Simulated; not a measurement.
# N: results and run times by method

The system is a crystal of composition N. A run at the G₀W₀@HSE06 level (8 atoms, 2×2×2 k mesh) finished in 71 s, on one NVIDIA H100 GPU and 2 threads of an AMD EPYC 7R13 (Zen 3). Every run below took under five minutes.

Cell: 8 atoms, space group P2_13, edges of 5.815 Å, angles of 90°, 24.58 Å³ per atom. Single points, computed with an electronic-structure code. Settings: no spin polarisation.

| Method | Basis | k mesh | Gap (eV) | Pressure (GPa) | Largest force (eV/Å) | Wall time | Hardware | Notes |
| --- | --- | --- | --- | --- | --- | --- | --- | --- |
| PBE-D3(BJ) | PAW, 420 eV | 4×4×4 | 7.47 | −0.8 | 0.540 | 1.3 s | 2 threads, Intel Xeon 6975P-C (Granite Rapids) | also forces and stress |
| r²SCAN | PAW, 500 eV | 4×4×4 | 8.16 | −2.2 | 1.808 | 5.4 s | 2 threads, AMD EPYC 7R13 (Zen 3) | also forces, stress and bands on a path |
| HSE06 | PAW, 420 eV | 4×4×4 | 9.79 | −2.8 | 2.555 | 36 s | 1 × NVIDIA H100 + 2 threads, AMD EPYC 7R13 (Zen 3) | also forces, stress, bands on a path and fields on a grid |
| PBE0 | PAW, 420 eV | 4×4×4 | 10.59 | −2.8 | 2.582 | 77 s | 1 × NVIDIA H100 + 2 threads, AMD EPYC 7R13 (Zen 3) | also forces, stress, bands on a path and fields on a grid |
| G₀W₀@HSE06 | PAW, 420 eV | 2×2×2 | 14.58 | – | – | 71 s | 1 × NVIDIA H100 + 2 threads, AMD EPYC 7R13 (Zen 3) | 446 empty bands; screening to 100 eV; contour deformation |
| G₀W₀@PBEsol | PAW, 420 eV | 2×2×2 | 13.99 | – | – | 19 s | 1 × NVIDIA H100 + 2 threads, AMD EPYC 7R13 (Zen 3) | 989 empty bands; screening to 170 eV; contour deformation |

No ratio to PBE-D3(BJ) is drawn for the higher levels, since the runs differ in hardware and settings. The gap is 2.32 eV wider with HSE06 than with PBE-D3(BJ). The 14.58 eV of G₀W₀@HSE06 is a quasiparticle gap; its starting point has 9.79 eV. The forces show that the atoms are well away from equilibrium.

The starting cell is the same as above. Relaxations of cell and atoms, run with an electronic-structure code. Settings: a 5×5×5 k mesh; no spin polarisation. Each run used 4 threads of an Intel Xeon at 2.5 GHz (Skylake/Cascade Lake).

| Method | Basis | Relaxed volume (Å³/atom) | Gap (eV) | Wall time |
| --- | --- | --- | --- | --- |
| PBE | PAW, 420 eV | 28.48 | 7.67 | 32 s |
| r²SCAN | PAW, 500 eV | 24.48 | 8.30 | 53 s |

No cost ratio is given, since the runs differ in settings.

The r²SCAN (relaxation) run was launched with `dft run input.yaml --threads 4 --pin off --max-ram 11264MiB --backend cpu --events-out ev --progress --plain --runs-dir out`.

Times are wall-clock times, each measured once on a shared host, where other jobs can slow it. Other jobs may have used the GPU too. The program was a development build of December 2026, and later builds may differ in speed. Gaps are read on the k mesh, which can miss the band edges. Results belong to these settings; their convergence is not shown here.
